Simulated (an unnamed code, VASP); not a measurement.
# K2SnBr4: results and run times by method

The system is a crystal of composition K2SnBr4. A relaxation of cell and atoms at the r²SCAN+rVV10 level (7 atoms, 4×4×6 k mesh) needed 2.9 min in the unnamed code, on 4 threads of an Arm Neoverse V1.

Starting cell: 7 atoms, space group P-42m, edges of 8.220, 8.220 and 4.631 Å, angles of 90°, 44.70 Å³ per atom. Relaxation of cell and atoms, run with the unnamed code. Further output: fields on a grid. Settings: plane waves to 500 eV with PAW; a 4×4×6 k mesh; no spin polarisation. r²SCAN+rVV10 took 2.9 min on 4 threads of an Arm Neoverse V1. Result: relaxed volume 36.56 Å³/atom, gap 0.18 eV.

The cell is the same as at the start above. Single point with forces and stress, run with VASP 6.6.1. Settings: plane waves to 500 eV with PAW (Br, K_sv, Sn_d); a 4×4×4 k mesh; no spin polarisation; PBEsol. Result: gap 1.93 eV, pressure 0.0 GPa.

The r²SCAN+rVV10 run was launched with `dft run input.yaml --threads 4 --pin off --max-ram 4608MiB --backend cpu --events-out ev --progress --plain --runs-dir out`.

Each time is the wall time of a single run on a host shared with other jobs, which makes it rough. The unnamed code was a development build of December 2026, and later builds may differ in speed. Gaps are read on the k mesh, which can miss the band edges. Results belong to these settings; their convergence is not shown here.
